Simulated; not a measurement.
# The cost of calculations on AlSi3HCl

AlSi3HCl has 6 atoms, and is taken here as neutral and with spin multiplicity 2. A run at the r²SCAN-D4/def2-SVP level (95 basis functions) finished in 9.0 s, on 2 threads of an Arm Neoverse V2.

Neighbour distances: Al–Cl 2.21 Å, Si–Si 2.20 Å, Al–Si 2.38 to 2.60 Å, Si–H 1.51 Å. Single points, computed with an electronic-structure code. Settings: unrestricted. Hardware for each run: 2 threads of an Arm Neoverse V2.
- r²SCAN-D4 (def2-SVP, 95 functions; no search from other starts): 9.0 s; energy −1570.99674 hartree
- HF (STO-3G, 46 functions): 3.3 s; energy −1550.83110 hartree

No ratio is drawn from the two times, since the runs differ in settings. ⟨S²⟩ of the unrestricted determinant reaches 1.89, against 0.75 for a pure spin state.

The r²SCAN-D4/def2-SVP run was launched with `dft run input.yaml --threads 2 --pin off --max-ram 4350MiB --events-out events.jsonl --progress --plain --runs-dir runs`.

Each time is the wall time of a single run on a host shared with other jobs, which makes it rough. The program was a development build of December 2026, and later builds may differ in speed. Unless noted, its times include a search for a lower state from other starts. Results belong to these settings; their convergence is not shown here.
